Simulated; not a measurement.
# Timings for KSO2: PBE, CCSD(T) and more

KSO2 has 4 atoms, and is taken here with a charge of +1 and with spin multiplicity 1. A run at the CCSD(T)/def2-TZVPPD level (167 basis functions) needed 14 s, on 2 threads of an Intel Xeon 6975P-C (Granite Rapids). Every run below took under a minute.

Neighbour distances: K–S 3.49 Å, K–O 2.96 to 2.97 Å, S–O 1.44 Å. Single points, run with an electronic-structure code. Each one ran with 2 threads of an Intel Xeon 6975P-C (Granite Rapids).

| Method | Basis | Energy (hartree) | Correlation energy (hartree) | HOMO–LUMO gap (eV) | Wall time | Notes |
| --- | --- | --- | --- | --- | --- | --- |
| BLYP-D4 | def2-TZVPPD (167 functions) | −1148.47895 | – | – | 1.4 s |  |
| PBE-D4 | def2-TZVPPD (167 functions) | −1147.95310 | – | – | 1.4 s |  |
| B97M-V | def2-TZVPPD (167 functions) | −1148.17761 | – | – | 4.5 s |  |
| r²SCAN-D4 | def2-TZVPPD (167 functions) | −1148.35164 | – | – | 2.3 s |  |
| HF | STO-3G (32 functions) | −1133.68035 | – | – | 0.10 s |  |
| B3LYP-D4 | def2-TZVPPD (167 functions) | −1148.50882 | – | – | 2.2 s |  |
| HSE06-D4 | def2-TZVPPD (167 functions) | −1147.99187 | – | – | 1.9 s |  |
| PBE0-D4 | def2-TZVPPD (167 functions) | −1148.01340 | – | 6.42 | 1.9 s |  |
| B2PLYP | def2-TZVPPD (167 functions) | −1148.12088 | – | – | 3.5 s | 12 frozen orbitals |
| MP2 | def2-QZVPPD (281 functions) | −1147.26870 | −0.90865 | – | 6.5 s | 12 frozen orbitals |
| CCSD(T) | def2-TZVPPD (167 functions) | −1147.18137 | −0.85150 | – | 14 s | 12 frozen orbitals |

With matching settings and hardware, PBE0-D4/def2-TZVPPD took about 1.4 times as long as PBE-D4/def2-TZVPPD, B2PLYP/def2-TZVPPD about 2.6 times and CCSD(T)/def2-TZVPPD about 10 times. No ratio to PBE-D4/def2-TZVPPD is drawn for MP2/def2-QZVPPD, since the runs differ in settings.

The CCSD(T)/def2-TZVPPD run was launched with `dft run in.yaml --threads 2 --pin off --events-out ev --progress --plain --max-ram 5222MiB`.

Times are wall-clock times, each measured once on a shared host, where other jobs can slow it. The times of the program are those of a development build of December 2026. Unless noted, its times include a search for a lower state from other starts. The results hold for the settings shown, and need not be converged.
